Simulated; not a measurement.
# What PBE and r²SCAN cost for In3SbO4

The system is a crystal of composition In3SbO4. A run at the r²SCAN level (8 atoms, 6×6×6 k mesh) took 43 s, on 1 thread of an Intel Xeon Platinum 8259CL (Cascade Lake).

Cell: 8 atoms, space group R3m, edges of 5.493 Å, angles of 101.8°, 19.19 Å³ per atom. Single points with forces and stress, computed with an electronic-structure code. Settings: a 6×6×6 k mesh; no spin polarisation. Each one ran with 1 thread of an Intel Xeon Platinum 8259CL (Cascade Lake).
- PBE (plane waves to 420 eV with PAW): 23 s; no gap, pressure 0.0 GPa, largest force 0.005 eV/Å
- r²SCAN (plane waves to 500 eV with PAW): 43 s; no gap, pressure −3.9 GPa, largest force 0.269 eV/Å

No ratio is drawn from the two times, since the runs differ in settings.

The r²SCAN run was launched with `dft run input.yaml --threads 1 --pin off --max-ram 2560MiB --backend cpu --events-out ev --progress --plain --runs-dir out`.

Each time is the wall time of a single run on a host shared with other jobs, which makes it rough. The program was a development build of December 2026, and later builds may differ in speed. The results hold for the settings shown, and need not be converged.
